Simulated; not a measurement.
# How long does CCSD(T) take for CH2O?

CH2O has 4 atoms, and is taken here as neutral and with spin multiplicity 5, which need not be its ground state. A run at the CCSD(T)/def2-QZVPP level (174 basis functions) took 1.8 min, on 4 threads of an Arm Neoverse V2. Every run below took under five minutes.

Neighbour distances: C–O 1.30 Å, C–H 1.09 Å. Single points, computed with an electronic-structure code. Settings: unrestricted.

| Method | Basis | Energy (hartree) | Correlation energy (hartree) | Dipole (D) | Wall time | Hardware | Notes |
| --- | --- | --- | --- | --- | --- | --- | --- |
| BLYP | cc-pVDZ (38 functions) | −113.97624 | – | – | 2.4 s | 1 thread, Arm Neoverse V1 |  |
| PBE | cc-pVDZ (38 functions) | −113.87448 | – | – | 1.6 s | 1 thread, Arm Neoverse V1 |  |
| r²SCAN | cc-pVDZ (38 functions) | −113.95339 | – | 3.12 | 1.9 s | 1 thread, Arm Neoverse V1 | also forces |
| HF | cc-pVDZ (38 functions) | −113.41990 | – | – | 0.42 s | 1 thread, Arm Neoverse V1 |  |
| B3LYP | cc-pVDZ (38 functions) | −114.00279 | – | – | 1.4 s | 1 thread, Arm Neoverse V1 |  |
| PBE0 | cc-pVDZ (38 functions) | −113.87677 | – | 3.12 | 1.4 s | 1 thread, Arm Neoverse V1 | also forces |
| ωB97M-V | cc-pVDZ (38 functions) | −113.94241 | – | 3.05 | 6.5 s | 1 thread, Arm Neoverse V1 | also forces |
| B2PLYP | cc-pVDZ (38 functions) | −113.88516 | – | – | 1.8 s | 1 thread, Arm Neoverse V1 | 2 frozen orbitals |
| MP2 | STO-3G (12 functions) | −111.84320 | −0.03043 | – | 0.06 s | 1 thread, Arm Neoverse V1 | no frozen orbitals; no search from other starts |
| RPA@PBE | cc-pVDZ (38 functions) | −113.84499 | −0.44697 | – | 5.5 s | 1 thread, Arm Neoverse V1 | 2 frozen orbitals |
| CCSD(T) | cc-pVDZ (38 functions) | −113.69981 | −0.27990 | – | 4.2 s | 1 thread, Arm Neoverse V1 | 2 frozen orbitals; also forces |
| CCSD(T) | def2-TZVPP (90 functions) | −113.81764 | −0.34273 | – | 16 s | 1 × NVIDIA H100 + 2 threads, AMD EPYC 7R13 (Zen 3) | 2 frozen orbitals |
| CCSD(T) | def2-QZVPP (174 functions) | −113.86826 | −0.36267 | – | 1.8 min | 4 threads, Arm Neoverse V2 | 2 frozen orbitals |
| CCSDT(Q) | cc-pVDZ (38 functions) | −113.70166 | −0.28176 | – | 19 s | 1 thread, Arm Neoverse V1 | 2 frozen orbitals |

No ratio to PBE/cc-pVDZ is drawn for the higher levels, because of different hardware or settings or searches for a lower state. CCSDT(Q)/cc-pVDZ lies 1.85 millihartree below CCSD(T)/cc-pVDZ. The T1 diagnostic reaches 0.052, so coupled cluster is less dependable here than usual.

The CCSD(T)/def2-QZVPP run was launched with `dft run in.yaml --threads 4 --pin off --events-out ev --progress --plain --max-ram 9574MiB`.

Each time is the wall time of a single run on a shared host, where other jobs can slow it. Other jobs may have used the GPU too. The times of the program are those of a development build of December 2026. Unless noted, its times include a search for a lower state from other starts. The results hold for the settings shown, and need not be converged.
